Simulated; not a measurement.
C6H5Br: results and run times by method

C6H5Br (SMILES C#CC(C=C)=CBr) has 12 atoms, and is taken here as neutral and with spin multiplicity 1. A run at the r²SCAN-D4/def2-SVP level (141 basis functions) finished in 3.6 s, on 2 threads of an Intel Xeon Platinum 8488C (Sapphire Rapids).

Neighbour distances: C–Br 1.88 Å, C–C 1.20 to 1.46 Å, C–H 1.05 to 1.08 Å. Single points, computed with an electronic-structure code. Each one ran with 2 threads of an Intel Xeon Platinum 8488C (Sapphire Rapids).

Method     Basis                     Energy (hartree)  HOMO–LUMO gap (eV)  Wall time  Notes
r²SCAN-D4  def2-SVP (141 functions)  −2805.05597       3.63                3.6 s      no search from other starts
HF         STO-3G (53 functions)     −2771.83954       –                   0.81 s

No ratio is drawn from the two times, since the runs differ in settings.

The r²SCAN-D4/def2-SVP run was launched with:
    dft run input.yaml --threads 2 --pin off --max-ram 5220MiB --events-out events.jsonl --progress --plain --runs-dir runs

Times are wall-clock times, each measured once on a host shared with other jobs, which makes it rough. The times of the program are those of a development build of December 2026. Unless noted, its times include a search for a lower state from other starts. Results belong to these settings; their convergence is not shown here.
